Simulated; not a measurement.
# What PBE and MP2 cost for Pb4S4

Pb4S4 has 8 atoms, and is taken here with a charge of −1 and with spin multiplicity 2. A run at the MP2/def2-SVPD level (236 basis functions) took 22 s, on 4 threads of an Arm Neoverse V1, building on an earlier run. Every run below took under a minute.

Neighbour distances: Pb–Pb 3.26 Å, Pb–S 2.62 to 2.77 Å. Single points, run with an electronic-structure code. Settings: unrestricted; no search from other starts; core potential; started from an earlier run. Hardware for each run: 4 threads of an Arm Neoverse V1.

| Method | Basis | Energy (hartree) | Correlation energy (hartree) | Wall time | Notes |
| --- | --- | --- | --- | --- | --- |
| PBE-D4 | def2-SVPD (236 functions) | −2363.71232 | – | 15 s |  |
| r²SCAN-D4 | def2-SVP (176 functions) | −2364.47504 | – | 25 s |  |
| HF | def2-SVP (176 functions) | −2357.32063 | – | 8.0 s |  |
| PBE0-D4 | def2-SVPD (236 functions) | −2363.70061 | – | 25 s |  |
| MP2 | def2-SVPD (236 functions) | −2358.33754 | −0.98045 | 22 s | 36 frozen orbitals |

No ratio to PBE-D4/def2-SVPD is drawn for r²SCAN-D4/def2-SVP, PBE0-D4/def2-SVPD or MP2/def2-SVPD, because of different settings or a start from an earlier run.

The MP2/def2-SVPD run was launched with `dft run in.yaml --threads 4 --pin off --events-out ev --progress --plain --max-ram 6963MiB`.

Times are wall-clock times, each measured once on a host shared with other jobs, which makes it rough. The times of the program are those of a development build of December 2026. Results belong to these settings; their convergence is not shown here.
